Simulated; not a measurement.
# What HF and r²SCAN cost for BSiClF

BSiClF has 4 atoms, and is taken here with a charge of +1 and with spin multiplicity 1. A run at the r²SCAN-D4/def2-SVP level (64 basis functions) took 3.3 s, on 1 thread of an Intel Xeon Platinum 8259CL (Cascade Lake).

Neighbour distances: B–Cl 1.55 Å, B–Si 1.96 Å. No bond of normal length joins BSiCl and F, which come within 2.04 Å. Single points, computed with an electronic-structure code. Each one ran with 1 thread of an Intel Xeon Platinum 8259CL (Cascade Lake).
- r²SCAN-D4 (def2-SVP, 64 functions; no search from other starts): 3.3 s; energy −873.41501 hartree, HOMO–LUMO gap 0.75 eV
- HF (STO-3G, 28 functions): 0.51 s; energy −862.03068 hartree

No cost ratio is given, since the runs differ in settings.

The r²SCAN-D4/def2-SVP run was launched with `dft run input.yaml --threads 1 --pin off --max-ram 2610MiB --events-out events.jsonl --progress --plain --runs-dir runs`.

Times are wall-clock times, each measured once on a shared host, where other jobs can slow it. The program was a development build of December 2026, and later builds may differ in speed. Unless noted, its times include a search for a lower state from other starts. The results hold for the settings shown, and need not be converged.
